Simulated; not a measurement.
# LaB6 at 2 levels of theory: results, times and hardware

The system is a periodic cell of composition LaB6. A run at the r²SCAN level (28 atoms, 4×4×4 shifted k mesh) needed 4.3 s, on 8 threads of an Arm Neoverse V2. Every run below took under ten seconds.

Cell: 28 atoms, space group Pm-3m, edges of 7.196 Å, angles of 109.5°, 10.25 Å³ per atom. Single point with forces and stress, computed with an electronic-structure code. Settings: plane waves to 420 eV with PAW; a 4×4×4 shifted k mesh; no spin polarisation. PBE took 1.6 s on 8 threads of an Intel Xeon 6975P-C (Granite Rapids). Result: no gap, pressure 0.0 GPa, largest force 0.021 eV/Å.

Another cell: 28 atoms, space group Pm-3m, edges of 7.192 Å, angles of 109.5°, 10.23 Å³ per atom. Single point with forces, stress and fields on a grid, computed with an electronic-structure code. Settings: plane waves to 500 eV with PAW; a 4×4×4 shifted k mesh; no spin polarisation. r²SCAN took 4.3 s on 8 threads of an Arm Neoverse V2. Result: no gap, pressure 0.0 GPa, largest force 0.024 eV/Å.

The r²SCAN run was launched with `dft run input.yaml --threads 8 --pin off --max-ram 14336MiB --backend cpu --events-out ev --progress --plain --runs-dir out`.

Times are wall-clock times, each measured once on a shared host, where other jobs can slow it. The times of the program are those of a development build of December 2026. The results hold for the settings shown, and need not be converged.
